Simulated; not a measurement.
# What PBE and CCSD(T) cost for ZrGeN4H12O

ZrGeN4H12O has 19 atoms, and is taken here as neutral and with spin multiplicity 1. A run at the CCSD(T)/def2-TZVP level (301 basis functions) took 4.6 min, on 8 threads of an Intel Xeon 6975P-C (Granite Rapids). Every run below took under five minutes.

Neighbour distances include: Zr–Ge 3.48 Å, Zr–O 2.01 Å, Zr–N 2.05 to 2.50 Å, Ge–O 1.76 Å. Single points, computed with an electronic-structure code. Settings: core potential. Each one ran with 8 threads of an Intel Xeon 6975P-C (Granite Rapids).

| Method | Basis | Energy (hartree) | Dipole (D) | Wall time | Notes |
| --- | --- | --- | --- | --- | --- |
| LDA | def2-TZVPP | −2420.20153 | 2.93 | 1.9 s | also forces |
| PBE-D4 | def2-TZVPP | −2425.22469 | 3.00 | 2.4 s | also forces |
| B97M-V | def2-TZVPP | −2425.44046 | 3.19 | 7.8 s | also forces |
| r²SCAN-D4 | def2-TZVPP | −2425.73256 | 3.09 | 4.0 s | also forces |
| B3LYP-D4 | def2-TZVPP | −2425.97507 | 3.06 | 5.6 s | also forces |
| PBE0-D4 | def2-TZVPP | −2425.26389 | 3.09 | 5.4 s | also forces |
| ωB97M-V | def2-TZVPP | −2425.54498 | 3.13 | 11 s | also forces |
| B2PLYP | def2-TZVPP | −2425.19508 | – | 7.3 s |  |
| MP2 | def2-TZVPP | −2423.65877 | – | 5.8 s |  |
| CCSD(T) | def2-TZVP (301 functions) | −2423.67591 | – | 4.6 min |  |

At the same numerical settings on the same kind of machine, r²SCAN-D4/def2-TZVPP took about 1.6 times as long as PBE-D4/def2-TZVPP, and ωB97M-V/def2-TZVPP about 4.4 times. No ratio to PBE-D4/def2-TZVPP is drawn for B2PLYP/def2-TZVPP, MP2/def2-TZVPP or CCSD(T)/def2-TZVP, since the runs differ in settings.

The CCSD(T)/def2-TZVP run was launched with `dft run input.yaml --threads 8 --pin off --max-ram 18432MiB --backend cpu --events-out ev --progress --plain --runs-dir out`.

Each time is the wall time of a single run on a host shared with other jobs, which makes it rough. The program was a development build of December 2026, and later builds may differ in speed. Unless noted, its times include a search for a lower state from other starts. Results belong to these settings; their convergence is not shown here.
